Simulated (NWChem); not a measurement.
# C3H3Se at 2 levels of theory: results, times and hardware

C3H3Se (SMILES C#CC[Se-]) has 7 atoms, and is taken here with a charge of −1 and with spin multiplicity 1. A run at the B3LYP/6-31G* level (86 basis functions) finished in 27 s in NWChem, on 1 thread of an Intel Xeon 6975P-C (Granite Rapids).

Neighbour distances: C–Se 1.98 Å, C–C 1.20 to 1.43 Å, C–H 1.05 to 1.09 Å. Single points with forces, computed with NWChem 7.3.0. Each one ran with 1 thread of an Intel Xeon 6975P-C (Granite Rapids).
- HF (3-21G, 55 functions): 3.6 s; energy −2503.13529 hartree
- B3LYP (6-31G*, 86 functions; Cartesian functions): 27 s; energy −2517.37629 hartree, HOMO–LUMO gap 4.79 eV

No ratio is drawn from the two times, since the runs differ in settings. The highest filled level lies above zero in at least one run, where the extra charge is then held only by the finite basis.

The B3LYP/6-31G* run was launched with `nwchem a.nw > a.out`.

Times are wall-clock times, each measured once on a host shared with other jobs, which makes it rough. The results hold for the settings shown, and need not be converged.
